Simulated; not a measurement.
C4H12Be2O2: results and run times by method

C4H12Be2O2 has 20 atoms, and is taken here as neutral and with spin multiplicity 1. A run at the CCSD(T)/def2-SVP level (162 basis functions) needed 80 s, on 4 threads of an Arm Neoverse V1, building on an earlier run.

Neighbour distances include: C–O 1.41 Å, Be–O 1.61 Å, Be–C 1.70 Å, Be–Be 2.30 Å. Single points, run with an electronic-structure code. Settings: no search from other starts. Each run used 4 threads of an Arm Neoverse V1.

Method     Basis                      Energy (hartree)  Correlation energy (hartree)  HOMO–LUMO gap (eV)  Dipole (D)  Wall time  Notes
PBE-D4     def2-TZVP (296 functions)  −339.43876        –                             5.56                0.10        4.8 s      started from an earlier run; also forces
r²SCAN-D4  def2-TZVP (296 functions)  −339.69501        –                             6.42                –           7.5 s      started from an earlier run
HF         STO-3G (52 functions)      −333.46234        –                             17.73               –           0.25 s
B3LYP-D4   def2-TZVP (296 functions)  −339.94475        –                             7.07                –           6.0 s      started from an earlier run
PBE0-D4    def2-TZVP (296 functions)  −339.48176        –                             7.55                –           6.5 s      started from an earlier run
B2PLYP     def2-TZVP (296 functions)  −339.60661        –                             –                   –           11 s       6 frozen orbitals; started from an earlier run
MP2        def2-TZVP (296 functions)  −339.06820        −1.30839                      –                   –           6.5 s      6 frozen orbitals; started from an earlier run
CCSD(T)    def2-SVP (162 functions)   −338.50244        −1.12646                      –                   –           80 s       6 frozen orbitals; started from an earlier run

No ratio to PBE-D4/def2-TZVP is drawn for the higher levels, since the runs differ in settings.

The CCSD(T)/def2-SVP run was launched with:
    dft run in.yaml --threads 4 --pin off --events-out ev --progress --plain --max-ram 4787MiB

Each time is the wall time of a single run on a shared host, where other jobs can slow it. The program was a development build of December 2026, and later builds may differ in speed. Results belong to these settings; their convergence is not shown here.
